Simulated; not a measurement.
# Ca3CdO4: results and run times by method

The system is a crystal of composition Ca3CdO4. A run at the r²SCAN level (8 atoms, 8×8×8 k mesh) needed 21 s, on 2 threads of an Arm Neoverse V2. Every run below took under a minute.

Cell: 8 atoms, space group I4/mmm, edges of 5.834 Å, angles of 131.7°, 131.7° and 70.7°, 13.55 Å³ per atom. Single points with forces, stress and bands on a path, computed with an electronic-structure code. Settings: an 8×8×8 k mesh; no spin polarisation. Each one ran with 2 threads of an Arm Neoverse V2.

| Method | Basis | Gap (eV) | Pressure (GPa) | Largest force (eV/Å) | Wall time |
| --- | --- | --- | --- | --- | --- |
| PBE | PAW, 420 eV | 1.91 | 3.2 | 0.090 | 9.7 s |
| r²SCAN | PAW, 500 eV | 2.45 | 0.0 | 0.003 | 21 s |

No cost ratio is given, since the runs differ in settings.

The r²SCAN run was launched with `dft run input.yaml --threads 2 --pin off --max-ram 3686MiB --backend cpu --events-out ev --progress --plain --runs-dir out`.

Each time is the wall time of a single run on a shared host, where other jobs can slow it. The times of the program are those of a development build of December 2026. Gaps are read on the k mesh, which can miss the band edges. The results hold for the settings shown, and need not be converged.
